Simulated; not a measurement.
# The cost of calculations on GaAlSiH5F

GaAlSiH5F has 9 atoms, and is taken here as neutral and with spin multiplicity 1. A run at the r²SCAN-D4/def2-SVP level (107 basis functions) took 1.1 s, on 2 threads of an Intel Xeon 6975P-C (Granite Rapids). Every run below took under ten seconds.

Neighbour distances include: Ga–Si 2.59 Å, Al–Si 2.51 Å, Al–F 1.72 Å, Ga–H 1.75 Å. Single points, run with an electronic-structure code. Each one ran with 2 threads of an Intel Xeon 6975P-C (Granite Rapids).

| Method | Basis | Energy (hartree) | HOMO–LUMO gap (eV) | Wall time | Notes |
| --- | --- | --- | --- | --- | --- |
| r²SCAN-D4 | def2-SVP (107 functions) | −2559.04700 | 3.48 | 1.1 s | no search from other starts |
| HF | STO-3G (46 functions) | −2526.38528 | – | 0.46 s |  |

No cost ratio is given, since the runs differ in settings.

The r²SCAN-D4/def2-SVP run was launched with `dft run input.yaml --threads 2 --pin off --max-ram 4350MiB --events-out events.jsonl --progress --plain --runs-dir runs`.

Times are wall-clock times, each measured once on a host shared with other jobs, which makes it rough. The times of the program are those of a development build of December 2026. Unless noted, its times include a search for a lower state from other starts. Results belong to these settings; their convergence is not shown here.
